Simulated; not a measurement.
# What r²SCAN50 and B97 cost for C2H4AlBrO

C2H4AlBrO has 9 atoms, and is taken here with a charge of +1 and with spin multiplicity 2. A run at the B97/aug-cc-pVTZ level (339 basis functions) finished in 41 s, on 4 threads of an Arm Neoverse V2. Every run below took under a minute.

Neighbour distances include: Al–Br 2.71 Å, C–Br 1.96 Å, Al–C 2.05 Å, C–O 1.20 Å. Single point with forces, run with an electronic-structure code. Settings: aug-cc-pVTZ (339 functions); unrestricted. B97 took 41 s on 4 threads of an Arm Neoverse V2. Result: energy −2969.98441 hartree.

Another geometry was used too. Neighbour distances include: Al–Br 2.69 Å, C–Br 2.01 Å, Al–C 2.01 Å, C–O 1.19 Å. The geometry need not be a minimum. Single point, computed with an electronic-structure code. Settings: cc-pVDZ (107 functions); restricted open-shell. r²SCAN50 took 8.0 s on 4 threads of an Arm Neoverse V2. Result: energy −2969.86107 hartree.

The B97/aug-cc-pVTZ run was launched with `dft run in.yaml --threads 4 --pin off --events-out ev --progress --plain --max-ram 10444MiB`.

Times are wall-clock times, each measured once on a shared host, where other jobs can slow it. The times of the program are those of a development build of December 2026. Unless noted, its times include a search for a lower state from other starts. Results belong to these settings; their convergence is not shown here.
